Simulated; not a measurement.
# How long does CCSD(T) take for CH6AsBO?

CH6AsBO has 10 atoms, and is taken here as neutral and with spin multiplicity 1. A run at the CCSD(T)/pcseg-1 level (99 basis functions) needed 26 s, on 1 thread of an Intel Xeon at 2.5 GHz (Skylake/Cascade Lake).

Neighbour distances: C–O 1.14 Å, B–C 1.47 Å, As–H 1.49 to 1.50 Å, B–H 1.19 Å. No bond of normal length joins CH3BO and AsH3, which come within 3.04 Å. Single points, run with an electronic-structure code. Settings: pcseg-1 (99 functions). Each one ran with 1 thread of an Intel Xeon at 2.5 GHz (Skylake/Cascade Lake).

| Method | Energy (hartree) | Correlation energy (hartree) | Wall time | Notes |
| --- | --- | --- | --- | --- |
| SVWN5 | −2372.85794 | – | 3.0 s |  |
| B97M-V | −2376.89387 | – | 16 s |  |
| HF | −2374.72781 | – | 2.9 s |  |
| B3LYP | −2377.40240 | – | 5.4 s |  |
| PBE0-D3(BJ)-ATM | −2376.89910 | – | 5.4 s |  |
| ωB97M-V | −2377.12987 | – | 20 s |  |
| B2PLYP | −2376.75791 | – | 8.1 s | 12 frozen orbitals |
| RPA@PBE | −2375.59092 | −0.91065 | 6.9 s | 12 frozen orbitals |
| CCSD(T) | −2375.33316 | −0.60535 | 26 s | 12 frozen orbitals |

At the same numerical settings on the same kind of machine, ωB97M-V took about 6.5 times as long as SVWN5, B2PLYP about 2.7 times and RPA@PBE about 2.3 times. No ratio to SVWN5 is drawn for CCSD(T), since the runs differ in settings.

The CCSD(T) run was launched with `dft run input.yaml --threads 1 --pin off --max-ram 2610MiB --events-out events.jsonl --progress --plain --runs-dir runs`.

Each time is the wall time of a single run on a shared host, where other jobs can slow it. The program was a development build of December 2026, and later builds may differ in speed. Unless noted, its times include a search for a lower state from other starts. The results hold for the settings shown, and need not be converged.
